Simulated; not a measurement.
How long does B3LYP take for AlSnH7O2?

AlSnH7O2 has 11 atoms, and is taken here as neutral and with spin multiplicity 1. A geometry optimisation at the B3LYP/def2-SVP level (107 basis functions) needed 85 s, on 2 threads of an Arm Neoverse V1. Every run below took under five minutes.

Neighbour distances at the start include: Sn–O 1.98 Å, Al–O 1.71 Å, Sn–H 1.70 to 1.73 Å, Al–H 1.58 Å. No bond of normal length joins SnH4O and AlH3O, which come within 2.20 Å. Geometry optimisation, run with an electronic-structure code. Settings: def2-SVP (107 functions); core potential. B3LYP took 85 s on 2 threads of an Arm Neoverse V1. Result: energy −611.30635 hartree, dipole 2.82 D.

Neighbour distances at the start include: Sn–O 1.99 Å, Al–O 1.73 Å, Sn–H 1.72 to 1.75 Å, Al–H 1.59 Å. No bond of normal length joins SnH4O and AlH3O, which come within 2.20 Å. Geometry optimisation, computed with an electronic-structure code. Settings: def2-SVP (107 functions); core potential. BLYP took 1.7 min on 2 threads of an Arm Neoverse V1. Result: energy −611.10863 hartree, dipole 2.98 D.

The B3LYP run was launched with:
    dft run input.yaml --threads 2 --pin off --max-ram 3072MiB --backend cpu --events-out ev --progress --plain --runs-dir out

Each time is the wall time of a single run on a shared host, where other jobs can slow it. The times of the program are those of a development build of December 2026. Unless noted, its times include a search for a lower state from other starts. Results belong to these settings; their convergence is not shown here.
